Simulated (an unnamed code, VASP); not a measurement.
# Timings for Hf5B10: r²SCAN

The system is a slab of composition Hf5B10. A relaxation of the atoms at the r²SCAN level (15 atoms, 12×8×1 k mesh) needed 24 min in the unnamed code, on 4 threads of an AMD EPYC (Zen 3).

Starting cell: 15 atoms, edges of 3.471, 5.439 and 20.281 Å, angles of 90°. Relaxation of the atoms, computed with the unnamed code. Further output: fields on a grid. Settings: plane waves to 500 eV with PAW (an earlier set); a 12×8×1 k mesh; no spin polarisation. r²SCAN took 24 min on 4 threads of an AMD EPYC (Zen 3). Result: no gap.

Another structure of this composition, at the start: 15 atoms, edges of 3.480, 5.453 and 20.296 Å, angles of 90°. Relaxation of the atoms, computed with VASP 6.6.1. Settings: plane waves to 450 eV with PAW (B, Hf_pv); a 12×8×1 k mesh; no spin polarisation; PBE. Result: no gap.

The r²SCAN run was launched with `dft run input.yaml --threads 4 --pin off --max-ram 12288MiB --backend cpu --events-out ev --progress --plain --runs-dir out`.

Times are wall-clock times, each measured once on a shared host, where other jobs can slow it. The unnamed code was a development build of December 2026, and later builds may differ in speed. The results hold for the settings shown, and need not be converged.
